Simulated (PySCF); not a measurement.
# C5H4F2O2: results and run times by method

C5H4F2O2 (SMILES O=C1CC=C1OC(F)F) has 13 atoms, and is taken here as neutral and with spin multiplicity 1. An NMR calculation at the PBE0/pcSseg-1 level (173 basis functions) finished in 21 s in PySCF, on 1 thread of an Arm Neoverse V2. Every run below took under a minute.

Neighbour distances: C–F 1.34 to 1.35 Å, C–O 1.20 to 1.36 Å, C–C 1.34 to 1.54 Å, C–H 1.07 to 1.10 Å. NMR calculations, computed with PySCF 2.14.0 (with in-house routines). Settings: pcSseg-1 (173 functions); density fitting. Each run used 1 thread of an Arm Neoverse V2.

| Method | Mean C shielding (ppm) | Mean H shielding (ppm) | HOMO–LUMO gap (eV) | Wall time | Notes |
| --- | --- | --- | --- | --- | --- |
| OPBE | 63.2 | 26.32 | 3.53 | 25 s |  |
| PBE0 | 56.7 | 26.41 | 5.97 | 21 s | also field gradients and fields on a grid |

No ratio is drawn from the two times, since the runs differ in settings.

Each time is the wall time of a single run on a host shared with other jobs, which makes it rough. The results hold for the settings shown, and need not be converged.
